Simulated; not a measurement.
# What HF and r²SCAN cost for C2HFSi

C2HFSi (SMILES FC#C[SiH]) has 5 atoms, and is taken here as neutral and with spin multiplicity 1. A run at the r²SCAN-D4/def2-SVP level (65 basis functions) needed 2.0 s, on 1 thread of an AMD EPYC 7R43 (Zen 3). Every run below took under ten seconds.

Neighbour distances: Si–C 1.86 Å, C–F 1.30 Å, C–C 1.20 Å, Si–H 1.49 Å. Single points, run with an electronic-structure code. Each run used 1 thread of an AMD EPYC 7R43 (Zen 3).

| Method | Basis | Energy (hartree) | Wall time | Notes |
| --- | --- | --- | --- | --- |
| r²SCAN-D4 | def2-SVP (65 functions) | −465.64643 | 2.0 s | no search from other starts |
| HF | STO-3G (25 functions) | −458.87796 | 0.20 s |  |

No ratio is drawn from the two times, since the runs differ in settings.

The r²SCAN-D4/def2-SVP run was launched with `dft run input.yaml --threads 1 --pin off --max-ram 2610MiB --events-out events.jsonl --progress --plain --runs-dir runs`.

Times are wall-clock times, each measured once on a host shared with other jobs, which makes it rough. The times of the program are those of a development build of December 2026. Unless noted, its times include a search for a lower state from other starts. The results hold for the settings shown, and need not be converged.
